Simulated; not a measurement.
# The cost of calculations on C4H4BFN2

C4H4BFN2 (SMILES Bc1ncc(F)cn1) has 12 atoms, and is taken here as neutral and with spin multiplicity 1. A run at the r²SCAN-D4/def2-SVP level (132 basis functions) finished in 3.3 s, on 2 threads of an Intel Xeon at 2.7 GHz. Every run below took under ten seconds.

Neighbour distances include: C–F 1.34 Å, C–N 1.32 to 1.34 Å, C–C 1.39 Å, B–C 1.57 Å. Single points, computed with an electronic-structure code. Each one ran with 2 threads of an Intel Xeon at 2.7 GHz.

| Method | Basis | Energy (hartree) | HOMO–LUMO gap (eV) | Wall time | Notes |
| --- | --- | --- | --- | --- | --- |
| r²SCAN-D4 | def2-SVP (132 functions) | −388.47791 | 2.88 | 3.3 s | no search from other starts |
| HF | STO-3G (44 functions) | −381.78626 | – | 0.57 s |  |

No ratio is drawn from the two times, since the runs differ in settings.

The r²SCAN-D4/def2-SVP run was launched with `dft run input.yaml --threads 2 --pin off --max-ram 5220MiB --events-out events.jsonl --progress --plain --runs-dir runs`.

Times are wall-clock times, each measured once on a shared host, where other jobs can slow it. The program was a development build of December 2026, and later builds may differ in speed. Unless noted, its times include a search for a lower state from other starts. The results hold for the settings shown, and need not be converged.
